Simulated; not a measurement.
# LaAl6 at 6 levels of theory: results, times and hardware

LaAl6 has 7 atoms, and is taken here with a charge of +1 and with spin multiplicity 1. A run at the CCSD(T)/def2-TZVP level (262 basis functions) needed 11 min, on 4 threads of an Arm Neoverse V1, building on an earlier run.

Neighbour distances: La–Al 3.05 Å, Al–Al 2.59 to 2.85 Å. Single points, run with an electronic-structure code. Settings: def2-TZVP (262 functions); no search from other starts; core potential; started from an earlier run. Each one ran with 4 threads of an Arm Neoverse V1.
- LDA: 3.2 s; energy −1479.73463 hartree, HOMO–LUMO gap 0.93 eV
- PBE-D4 (also forces): 7.5 s; energy −1485.27993 hartree, HOMO–LUMO gap 0.97 eV
- r²SCAN-D4: 17 s; energy −1485.88665 hartree, HOMO–LUMO gap 1.16 eV
- HSE06-D4: 10 s; energy −1485.32798 hartree, HOMO–LUMO gap 1.49 eV
- PBE0-D4: 14 s; energy −1485.36075 hartree, HOMO–LUMO gap 2.18 eV
- CCSD(T) (30 frozen orbitals): 11 min; energy −1483.19475 hartree, correlation energy −0.78409 hartree

No ratio to PBE-D4 is drawn for the higher levels, since the runs differ in settings.

The CCSD(T) run was launched with `dft run in.yaml --threads 4 --pin off --events-out ev --progress --plain --max-ram 4787MiB`.

Each time is the wall time of a single run on a shared host, where other jobs can slow it. The program was a development build of December 2026, and later builds may differ in speed. The results hold for the settings shown, and need not be converged.
